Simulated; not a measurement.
C2H3FGe at 11 levels of theory: results, times and hardware

C2H3FGe (SMILES F[C]1=[CH][GeH2]1) has 7 atoms, and is taken here as neutral and with spin multiplicity 1. A run at the CCSD(T)/def2-TZVPP level (183 basis functions) needed 21 s, on 2 threads of an Intel Xeon Platinum 8488C (Sapphire Rapids).

Neighbour distances include: Ge–C 1.89 to 1.94 Å, C–F 1.32 Å, C–C 1.32 Å, Ge–H 1.53 Å. Single points, run with an electronic-structure code. Each run used 2 threads of an Intel Xeon Platinum 8488C (Sapphire Rapids).

Method      Basis                       Energy (hartree)  Correlation energy (hartree)  HOMO–LUMO gap (eV)  Dipole (D)  Wall time  Notes
LDA         def2-TZVPP (183 functions)  −2250.32279       –                             5.36                –           0.95 s
revPBE-D4   def2-TZVPP (183 functions)  −2254.63622       –                             5.44                –           1.4 s
B97M-V      def2-TZVPP (183 functions)  −2254.41457       –                             5.87                –           4.5 s
r²SCAN-D4   def2-TZVPP (183 functions)  −2254.73751       –                             5.88                1.36        3.0 s      also forces
HSE06-D4    def2-TZVPP (183 functions)  −2254.37669       –                             6.65                –           2.4 s
PBE0-D4     def2-TZVPP (183 functions)  −2254.38472       –                             7.42                –           2.1 s
r²SCAN0-D4  def2-TZVPP (183 functions)  −2254.69286       –                             7.72                –           3.2 s
PBE-QIDH    def2-TZVPP (183 functions)  −2254.02467       –                             –                   –           3.8 s      12 frozen orbitals
MP2         def2-QZVPP (350 functions)  −2253.42056       −1.12114                      –                   –           15 s       12 frozen orbitals
RPA@PBE     def2-TZVPP (183 functions)  −2253.45567       −1.26952                      –                   –           3.5 s      12 frozen orbitals
CCSD(T)     def2-TZVPP (183 functions)  −2253.11283       −0.86315                      –                   –           21 s       12 frozen orbitals

On like hardware and at like settings, PBE-QIDH/def2-TZVPP took about 2.7 times as long as revPBE-D4/def2-TZVPP, RPA@PBE/def2-TZVPP about 2.5 times and CCSD(T)/def2-TZVPP about 15 times. No ratio to revPBE-D4/def2-TZVPP is drawn for r²SCAN-D4/def2-TZVPP or MP2/def2-QZVPP, since the runs differ in settings.

The CCSD(T)/def2-TZVPP run was launched with:
    dft run in.yaml --threads 2 --pin off --events-out ev --progress --plain --max-ram 4352MiB

Times are wall-clock times, each measured once on a host shared with other jobs, which makes it rough. The times of the program are those of a development build of December 2026. Unless noted, its times include a search for a lower state from other starts. The results hold for the settings shown, and need not be converged.
